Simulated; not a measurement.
# What PBE and MP2 cost for C3Ti3

C3Ti3 has 6 atoms, and is taken here as neutral and with spin multiplicity 5, which need not be its ground state. A run at the MP2/def2-TZVP level (228 basis functions) needed 80 s, on 4 threads of an Arm Neoverse V1, building on an earlier run. Every run below took under five minutes.

Neighbour distances: Ti–Ti 2.65 to 2.73 Å, Ti–C 1.88 to 2.21 Å, C–C 1.31 Å. Single points, computed with an electronic-structure code. Settings: unrestricted; no search from other starts. Each run used 4 threads of an Arm Neoverse V1.

| Method | Basis | Energy (hartree) | Correlation energy (hartree) | Wall time | Notes |
| --- | --- | --- | --- | --- | --- |
| PBE-D4 | def2-TZVP (228 functions) | −2661.79819 | – | 15 s | started from an earlier run |
| r²SCAN-D4 | def2-TZVP (228 functions) | −2662.42138 | – | 36 s | started from an earlier run |
| HF | STO-3G (69 functions) | −2631.19744 | – | 3.6 s |  |
| BHLYP-D4 | def2-TZVP (228 functions) | −2662.32840 | – | 71 s | started from an earlier run |
| PBE0-D4 | def2-TZVP (228 functions) | −2661.79890 | – | 64 s | started from an earlier run |
| PBE-QIDH | def2-TZVP (228 functions) | −2661.35558 | – | 52 s | 18 frozen orbitals; started from an earlier run |
| MP2 | def2-TZVP (228 functions) | −2660.06373 | −1.41954 | 80 s | 18 frozen orbitals; started from an earlier run |

No ratio to PBE-D4/def2-TZVP is drawn for the higher levels, because of a start from an earlier run. ⟨S²⟩ of the unrestricted determinant reaches 7.68, against 6.00 for a pure spin state.

The MP2/def2-TZVP run was launched with `dft run in.yaml --threads 4 --pin off --events-out ev --progress --plain --max-ram 4787MiB`.

Times are wall-clock times, each measured once on a shared host, where other jobs can slow it. The program was a development build of December 2026, and later builds may differ in speed. Results belong to these settings; their convergence is not shown here.
